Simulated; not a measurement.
# What PBEsol and HSE06 cost for MgB32P32

The system is a supercell of composition MgB32P32 with a charge of +2 per cell. A run at the HSE06 level (65 atoms, 1×1×1 shifted k mesh) finished in 30 s, on one NVIDIA H100 GPU and 2 threads of an AMD EPYC 7R13 (Zen 3).

Cell: 65 atoms, edges of 9.040 Å, angles of 90°, 11.37 Å³ per atom. Single point with forces, populations and analysis of states, computed with an electronic-structure code. Settings: plane waves to 420 eV with PAW; a 1×1×1 shifted k mesh; no spin polarisation; symmetry off. HSE06 took 30 s on one NVIDIA H100 GPU and 2 threads of an AMD EPYC 7R13 (Zen 3). Result: largest force 0.085 eV/Å.

At one k point in this cell, the results of HSE06 may be off.

Starting cell: 65 atoms, edges of 9.040 Å, angles of 90°, 11.37 Å³ per atom. Its atoms' positions may differ from those above. Relaxation of the atoms, run with an electronic-structure code. Further output: populations. Settings: plane waves to 420 eV with PAW; a 1×1×1 shifted k mesh; no spin polarisation; symmetry off. PBEsol took 15 s on one NVIDIA H100 GPU and 2 threads of an AMD EPYC 7R13 (Zen 3). Result: gap 1.91 eV.

The HSE06 run was launched with `dft run in.yaml --threads 2 --pin off --max-ram 30400MiB --runs-dir r --events-out ev --progress --plain --backend cuda --devices 0, --max-vram 18GiB`.

Each time is the wall time of a single run on a host shared with other jobs, which makes it rough. Other jobs may have used the GPU too. The times of the program are those of a development build of December 2026. Gaps lie between the cell's highest filled and lowest empty level on the k mesh. Results belong to these settings; their convergence is not shown here.
